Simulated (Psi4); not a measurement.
# The cost of calculations on C3H2N

C3H2N (SMILES C#CC=[N]) has 6 atoms, and is taken here as neutral and with spin multiplicity 2. A run at the MP2/aug-pcseg-2 level (230 basis functions) needed 7.5 s in Psi4, on 1 thread of an Intel Xeon Platinum 8488C (Sapphire Rapids). Every run below took under five minutes.

Neighbour distances: C–N 1.23 Å, C–C 1.20 to 1.42 Å, C–H 1.05 to 1.10 Å. Single points, computed with Psi4 1.11. Settings: unrestricted.
- PBE (aug-cc-pVDZ, 110 functions; also forces): 50 s on 1 thread of an Intel Xeon Platinum 8488C (Sapphire Rapids); energy −169.92594 hartree, dipole 2.62 D
- TPSS (aug-cc-pVDZ, 110 functions): 2.0 min on 1 thread of an Intel Xeon Platinum 8488C (Sapphire Rapids); energy −170.17226 hartree, dipole 2.61 D
- HF (aug-cc-pVDZ, 110 functions; also forces): 20 s on 1 thread of an Intel Xeon Platinum 8259CL (Cascade Lake); energy −169.12326 hartree, dipole 2.49 D
- ωB97M-V (aug-cc-pVDZ, 110 functions): 4.4 min on 1 thread of an Intel Xeon Platinum 8259CL (Cascade Lake); energy −170.07591 hartree, dipole 2.62 D
- B2PLYP (aug-cc-pVDZ, 110 functions; 4 frozen orbitals; density fitting for correlation): 64 s on 1 thread of an Intel Xeon Platinum 8259CL (Cascade Lake); energy −169.97022 hartree
- MP2 (aug-pcseg-2, 230 functions; 4 frozen orbitals; density fitting; density fitting for correlation): 7.5 s on 1 thread of an Intel Xeon Platinum 8488C (Sapphire Rapids); energy −169.73488 hartree, correlation energy −0.57762 hartree

No ratio to PBE/aug-cc-pVDZ is drawn for the higher levels, since the runs differ in hardware or settings. ⟨S²⟩ of the unrestricted determinant reaches 1.13, against 0.75 for a pure spin state.

The MP2/aug-pcseg-2 run was launched with `psi4 -n 1 input.in input.out`.

Each time is the wall time of a single run on a shared host, where other jobs can slow it. Results belong to these settings; their convergence is not shown here.
